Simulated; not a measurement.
# How long does HSE06 take for VZn31Se32?

The system is a supercell of composition VZn31Se32 with a charge of −1 per cell. A run at the HSE06 level (64 atoms, 1×1×1 shifted k mesh) needed 53 s, on one NVIDIA GB200 GPU and 8 threads of an Arm Neoverse V2. Every run below took under a minute.

Cell: 64 atoms, edges of 11.267 Å, angles of 90°, 22.35 Å³ per atom. Single point with forces, populations and analysis of states, computed with an electronic-structure code. Settings: plane waves to 420 eV with PAW; a 1×1×1 shifted k mesh; no spin polarisation; symmetry off. HSE06 took 53 s on one NVIDIA GB200 GPU and 8 threads of an Arm Neoverse V2. Result: gap 0.82 eV, largest force 0.631 eV/Å.

The forces show that the atoms are well away from equilibrium.

Starting cell: 64 atoms, edges of 11.267 Å, angles of 90°, 22.35 Å³ per atom. Its atoms' positions may differ from those above. Relaxation of the atoms, computed with an electronic-structure code. Further output: populations. Settings: plane waves to 420 eV with PAW; a 1×1×1 shifted k mesh; spin-polarised; symmetry off. PBEsol took 18 s on one NVIDIA GB200 GPU and 8 threads of an Arm Neoverse V2. Result: gap 0.12 eV, net moment 4.00 μB.

The HSE06 run was launched with `dft run in.yaml --threads 8 --pin off --max-ram 118750MiB --runs-dir r --events-out ev --progress --plain --backend cuda --devices 0, --max-vram 170GiB`.

Each time is the wall time of a single run on a host shared with other jobs, which makes it rough. Other jobs may have used the GPU too. The program was a development build of December 2026, and later builds may differ in speed. With spin, its times can include a search for a lower state. Gaps lie between the cell's highest filled and lowest empty level on the k mesh. The results hold for the settings shown, and need not be converged.
